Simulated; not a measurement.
# C2H5Al2: results and run times by method

C2H5Al2 has 9 atoms, and is taken here as neutral and with spin multiplicity 2. A run at the r²SCAN-D4/def2-SVP level (89 basis functions) took 3.9 s, on 2 threads of an Arm Neoverse V2. Every run below took under ten seconds.

Neighbour distances include: Al–Al 2.74 Å, Al–C 1.99 to 2.13 Å, C–C 1.49 Å, Al–H 1.55 to 1.56 Å. Single points, computed with an electronic-structure code. Settings: unrestricted. Each run used 2 threads of an Arm Neoverse V2.

| Method | Basis | Energy (hartree) | Wall time | Notes |
| --- | --- | --- | --- | --- |
| r²SCAN-D4 | def2-SVP (89 functions) | −563.66062 | 3.9 s | no search from other starts |
| HF | STO-3G (33 functions) | −555.60787 | 0.28 s |  |

No ratio is drawn from the two times, since the runs differ in settings.

The r²SCAN-D4/def2-SVP run was launched with `dft run input.yaml --threads 2 --pin off --max-ram 4350MiB --events-out events.jsonl --progress --plain --runs-dir runs`.

Each time is the wall time of a single run on a shared host, where other jobs can slow it. The times of the program are those of a development build of December 2026. Unless noted, its times include a search for a lower state from other starts. The results hold for the settings shown, and need not be converged.
